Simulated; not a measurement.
# Timings for C5H5BF3N: r²SCAN, CCSD(T) and more

C5H5BF3N (SMILES Bc1cc(C(F)(F)F)c[nH]1) has 15 atoms, and is taken here as neutral and with spin multiplicity 1. A run at the CCSD(T)/def2-SVP level (165 basis functions) took 4.1 min, on 2 threads of an Intel Xeon at 2.5 GHz (Skylake/Cascade Lake). Every run below took under five minutes.

Neighbour distances include: C–F 1.35 Å, C–N 1.35 to 1.40 Å, C–C 1.40 to 1.49 Å, B–C 1.51 Å. Single points, computed with an electronic-structure code. Each one ran with 2 threads of an Intel Xeon at 2.5 GHz (Skylake/Cascade Lake).
- MP2 (def2-TZVPP, 380 functions; 10 frozen orbitals): 57 s; energy −571.76117 hartree, correlation energy −1.82785 hartree
- CCSD(T) (def2-SVP, 165 functions; 10 frozen orbitals): 4.1 min; energy −570.79609 hartree, correlation energy −1.53450 hartree

No cost ratio is given, since the runs differ in settings.

Another geometry was used too. Neighbour distances include: C–F 1.34 to 1.35 Å, C–N 1.34 to 1.38 Å, C–C 1.39 to 1.48 Å, B–C 1.52 Å. Single point, run with an electronic-structure code. Settings: def2-SVP (165 functions); no search from other starts. r²SCAN-D4 took 6.9 s on 2 threads of an Intel Xeon at 2.5 GHz (Skylake/Cascade Lake). Result: energy −571.96357 hartree, HOMO–LUMO gap 4.03 eV.

The CCSD(T)/def2-SVP run was launched with `dft run input.yaml --threads 2 --pin off --max-ram 5220MiB --events-out events.jsonl --progress --plain --runs-dir runs`.

Times are wall-clock times, each measured once on a shared host, where other jobs can slow it. The program was a development build of December 2026, and later builds may differ in speed. Unless noted, its times include a search for a lower state from other starts. Results belong to these settings; their convergence is not shown here.
